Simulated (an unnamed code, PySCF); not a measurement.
# C5H6GaN: results and run times by method

C5H6GaN has 13 atoms, and is taken here as neutral and with spin multiplicity 1.

Neighbour distances include: Ga–C 1.95 to 2.20 Å, C–N 1.16 Å, C–C 1.21 to 1.53 Å, Ga–H 1.54 Å. Single points, computed with the unnamed code. Each run used 4 threads of an Arm Neoverse V1.
- r²SCAN-D4 (def2-SVP, 146 functions; no search from other starts): 2.2 s; energy −2173.05890 hartree
- HF (STO-3G, 54 functions): 0.26 s; energy −2145.01950 hartree

No ratio is drawn from the two times, since the runs differ in settings.

Another geometry was used too. Neighbour distances include: Ga–C 1.95 to 2.19 Å, C–N 1.17 Å, C–C 1.21 to 1.53 Å, Ga–H 1.54 Å. NMR calculation with field gradients and fields on a grid, computed with PySCF 2.14.0 (with in-house routines). Settings: pcSseg-1 (173 functions); density fitting; PBE0. Result: mean C shielding 114.5 ppm, mean H shielding 29.40 ppm, HOMO–LUMO gap 6.65 eV.

The r²SCAN-D4/def2-SVP run was launched with `dft run input.yaml --threads 4 --pin off --max-ram 7830MiB --events-out events.jsonl --progress --plain --runs-dir runs`.

Times are wall-clock times, each measured once on a host shared with other jobs, which makes it rough. The times of the unnamed code are those of a development build of December 2026. Unless noted, its times include a search for a lower state from other starts. The results hold for the settings shown, and need not be converged.
